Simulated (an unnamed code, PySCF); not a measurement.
The cost of calculations on C2H5ClOSi

C2H5ClOSi (SMILES C=C(Cl)O[SiH3]) has 10 atoms, and is taken here as neutral and with spin multiplicity 1. A run at the CCSD(T)/def2-TZVPP level (247 basis functions) needed 1.9 min in the unnamed code, on 4 threads of an Arm Neoverse V2.

Neighbour distances include: C–Cl 1.74 Å, Si–O 1.67 Å, C–O 1.33 Å, C–C 1.32 Å. Single points, computed with the unnamed code. Hardware for each run: 4 threads of an Arm Neoverse V2.

Method     Basis                       Energy (hartree)  Correlation energy (hartree)  HOMO–LUMO gap (eV)  Dipole (D)  Wall time  Notes
PBE-D4     def2-TZVPP (247 functions)  −903.70923        –                             4.94                0.58        2.2 s      also forces
r²SCAN-D4  def2-TZVPP (247 functions)  −904.08721        –                             5.47                0.60        4.5 s      also forces
B3LYP-D4   def2-TZVPP (247 functions)  −904.28123        –                             6.60                0.54        4.2 s      also forces
PBE0-D4    def2-TZVPP (247 functions)  −903.78096        –                             7.03                –           2.8 s
ωB97X-V    def2-TZVPP (247 functions)  −904.06349        –                             11.39               –           7.0 s
B2PLYP     def2-TZVPP (247 functions)  −903.85587        –                             –                   –           4.6 s      13 frozen orbitals
MP2        def2-QZVPP (461 functions)  −903.00207        −0.93830                      –                   –           17 s       13 frozen orbitals
CCSD(T)    def2-TZVPP (247 functions)  −902.98968        −0.95503                      –                   –           1.9 min    13 frozen orbitals

With matching settings and hardware, r²SCAN-D4/def2-TZVPP took about 2.0 times as long as PBE-D4/def2-TZVPP, and B3LYP-D4/def2-TZVPP about 1.9 times. No ratio to PBE-D4/def2-TZVPP is drawn for the other higher levels, since the runs differ in settings.

Another geometry was used too. Neighbour distances include: C–Cl 1.75 Å, Si–O 1.69 Å, C–O 1.33 Å, C–C 1.33 Å. NMR calculations, computed with PySCF 2.14.0 (with in-house routines). Settings: pcSseg-2 (264 functions); density fitting. Hardware for each run: 1 thread of an Arm Neoverse V1.

Method  Mean C shielding (ppm)  Mean H shielding (ppm)  HOMO–LUMO gap (eV)
PBE     53.8                    26.30                   4.73
PBE0    56.1                    26.44                   6.77

The CCSD(T)/def2-TZVPP run was launched with:
    dft run in.yaml --threads 4 --pin off --events-out ev --progress --plain --max-ram 10444MiB

Each time is the wall time of a single run on a host shared with other jobs, which makes it rough. The unnamed code was a development build of December 2026, and later builds may differ in speed. Unless noted, its times include a search for a lower state from other starts. The results hold for the settings shown, and need not be converged.
